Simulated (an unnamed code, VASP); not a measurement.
# How long does HSE06 take for SiO2?

The system is a crystal of composition SiO2. A run at the HSE06 level (6 atoms, 6×6×2 k mesh) finished in 11 s in the unnamed code, on one NVIDIA H100 GPU and 2 threads of an AMD EPYC 7R13 (Zen 3).

Cell: 6 atoms, space group P4_2/nmc, edges of 2.825, 2.825 and 8.189 Å, angles of 90°, 10.89 Å³ per atom. Single points with forces, stress and bands on a path, run with the unnamed code. Settings: no spin polarisation.
- PBE (plane waves to 420 eV with PAW; 10×10×4 mesh): 2.7 s on 2 threads of an AMD EPYC 7R13 (Zen 3); gap 5.20 eV, pressure 6.5 GPa, largest force 0.446 eV/Å
- r²SCAN (plane waves to 500 eV with PAW; 10×10×4 mesh): 4.8 s on 2 threads of an AMD EPYC 7R13 (Zen 3); gap 5.96 eV, pressure 0.0 GPa, largest force 0.000 eV/Å
- HSE06 (plane waves to 420 eV with PAW; 6×6×2 mesh): 11 s on one NVIDIA H100 GPU and 2 threads of an AMD EPYC 7R13 (Zen 3); gap 7.16 eV, pressure 0.0 GPa, largest force 0.129 eV/Å
- PBE0 (plane waves to 420 eV with PAW; 6×6×2 mesh; also fields on a grid): 10 s on one NVIDIA H100 GPU and 2 threads of an AMD EPYC 7R13 (Zen 3); gap 7.92 eV, pressure −0.1 GPa, largest force 0.139 eV/Å

No ratio to PBE is drawn for r²SCAN, HSE06 or PBE0, since the runs differ in hardware or settings.

Starting cell: 6 atoms, space group P4_2/nmc, edges of 2.836, 2.836 and 9.615 Å, angles of 90°, 12.89 Å³ per atom. Relaxations of cell and atoms, run with VASP 6.6.1. Settings: plane waves to 600 eV with PAW (O, Si); an 8×8×4 k mesh; no spin polarisation.
- PBEsol: relaxed volume 11.19 Å³/atom, gap 4.99 eV
- r²SCAN: relaxed volume 10.78 Å³/atom, gap 5.92 eV

The cell relaxes to 10.78 Å³ per atom with r²SCAN, against 11.19 with PBEsol.

Each step of the r²SCAN (VASP) run was launched with `mpirun -np 1 vasp_std > vasp.out`.

Each time is the wall time of a single run on a host shared with other jobs, which makes it rough. Other jobs may have used the GPU too. The unnamed code was a development build of December 2026, and later builds may differ in speed. Gaps are read on the k mesh, which can miss the band edges. Results belong to these settings; their convergence is not shown here.
